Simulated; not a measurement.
# MgS2O7 at 2 levels of theory: results, times and hardware

The system is a periodic cell of composition MgS2O7. A run at the r²SCAN level (20 atoms, 5×3×3 k mesh) needed 46 s, on 1 thread of an AMD EPYC 9R14 (Zen 4). Every run below took under a minute.

Cell: 20 atoms, space group P-1, edges of 4.902, 6.944 and 8.214 Å, angles of 92.4°, 94.8° and 106.2°, 13.35 Å³ per atom. Single points with forces and stress, run with an electronic-structure code. Settings: no spin polarisation.
- PBE (plane waves to 420 eV with PAW; 4×4×2 mesh): 8.6 s on 4 threads of an Arm Neoverse V1; gap 6.02 eV, pressure 7.1 GPa, largest force 1.154 eV/Å
- r²SCAN (plane waves to 500 eV with PAW; 5×3×3 mesh; also populations, fields on a grid and field gradients): 46 s on 1 thread of an AMD EPYC 9R14 (Zen 4); gap 6.74 eV, pressure 1.8 GPa, largest force 0.444 eV/Å

No cost ratio is given, since the runs differ in hardware and settings.

The r²SCAN run was launched with `dft run input.yaml --threads 1 --pin off --max-ram 2560MiB --backend cpu --events-out ev --progress --plain --runs-dir out`.

Times are wall-clock times, each measured once on a host shared with other jobs, which makes it rough. The times of the program are those of a development build of December 2026. Gaps are read on the k mesh, which can miss the band edges. Results belong to these settings; their convergence is not shown here.
